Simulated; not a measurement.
# Timings for C5H9O2P: HF and r²SCAN

C5H9O2P (SMILES COC1=CC[PH](=O)C1) has 17 atoms, and is taken here as neutral and with spin multiplicity 1. A run at the r²SCAN-D4/def2-SVP level (161 basis functions) took 4.2 s, on 2 threads of an Intel Xeon at 2.7 GHz. Every run below took under ten seconds.

Neighbour distances include: P–O 1.46 Å, C–P 1.83 to 1.84 Å, C–O 1.36 to 1.41 Å, C–C 1.33 to 1.51 Å. Single points, computed with an electronic-structure code. Each run used 2 threads of an Intel Xeon at 2.7 GHz.
- r²SCAN-D4 (def2-SVP, 161 functions; no search from other starts): 4.2 s; energy −687.14665 hartree
- HF (STO-3G, 53 functions): 0.63 s; energy −676.73286 hartree

No ratio is drawn from the two times, since the runs differ in settings.

The r²SCAN-D4/def2-SVP run was launched with `dft run input.yaml --threads 2 --pin off --max-ram 5220MiB --events-out events.jsonl --progress --plain --runs-dir runs`.

Times are wall-clock times, each measured once on a shared host, where other jobs can slow it. The times of the program are those of a development build of December 2026. Unless noted, its times include a search for a lower state from other starts. Results belong to these settings; their convergence is not shown here.
